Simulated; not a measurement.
# Timings for C3H9In: PBE, CCSD(T) and more

C3H9In has 13 atoms, and is taken here as neutral and with spin multiplicity 1. A run at the CCSD(T)/def2-TZVP level (197 basis functions) took 75 s, on 4 threads of an Arm Neoverse V2, building on an earlier run. Every run below took under five minutes.

Neighbour distances: In–C 2.20 Å, C–C 1.52 to 1.53 Å, In–H 1.74 Å, C–H 1.10 to 1.11 Å. Single points, computed with an electronic-structure code. Settings: def2-TZVP (197 functions); no search from other starts; core potential; started from an earlier run. Each one ran with 4 threads of an Arm Neoverse V2.

| Method | Energy (hartree) | Correlation energy (hartree) | HOMO–LUMO gap (eV) | Wall time | Notes |
| --- | --- | --- | --- | --- | --- |
| LDA | −308.39163 | – | 3.21 | 1.1 s |  |
| PBE-D4 | −309.70220 | – | 3.37 | 1.6 s |  |
| B97M-V | −309.87876 | – | 3.59 | 8.0 s |  |
| r²SCAN-D4 | −309.86469 | – | 3.84 | 3.1 s |  |
| B3LYP-D4 | −309.96498 | – | 4.71 | 2.6 s |  |
| BHLYP-D4 | −309.72039 | – | 6.80 | 2.4 s |  |
| ωB97M-V | −309.73448 | – | 8.71 | 7.5 s |  |
| RPA@PBE | −309.31016 | −1.31032 | – | 4.7 s | 7 frozen orbitals |
| CCSD(T) | −308.93287 | −0.88250 | – | 75 s | 7 frozen orbitals |

No ratio to PBE-D4 is drawn for the higher levels, because of a start from an earlier run.

Another geometry was used too. Neighbour distances: In–C 2.22 Å, C–C 1.53 Å, In–H 1.76 Å, C–H 1.11 to 1.12 Å. Single points, run with an electronic-structure code. Settings: def2-TZVP (197 functions); no search from other starts; core potential; started from an earlier run. Each one ran with 2 threads of an Intel Xeon Platinum 8488C (Sapphire Rapids).

| Method | Energy (hartree) | Correlation energy (hartree) | HOMO–LUMO gap (eV) | Wall time | Notes |
| --- | --- | --- | --- | --- | --- |
| BLYP-D4 | −309.76465 | – | 3.26 | 2.3 s |  |
| B2PLYP | −309.52458 | – | – | 5.5 s | 7 frozen orbitals |
| MP2 | −308.85723 | −0.80860 | – | 3.5 s | 7 frozen orbitals |

No ratio to BLYP-D4 is drawn for B2PLYP or MP2, because of a start from an earlier run.

The CCSD(T) run was launched with `dft run in.yaml --threads 4 --pin off --events-out ev --progress --plain --max-ram 3916MiB`.

Each time is the wall time of a single run on a shared host, where other jobs can slow it. The program was a development build of December 2026, and later builds may differ in speed. Results belong to these settings; their convergence is not shown here.
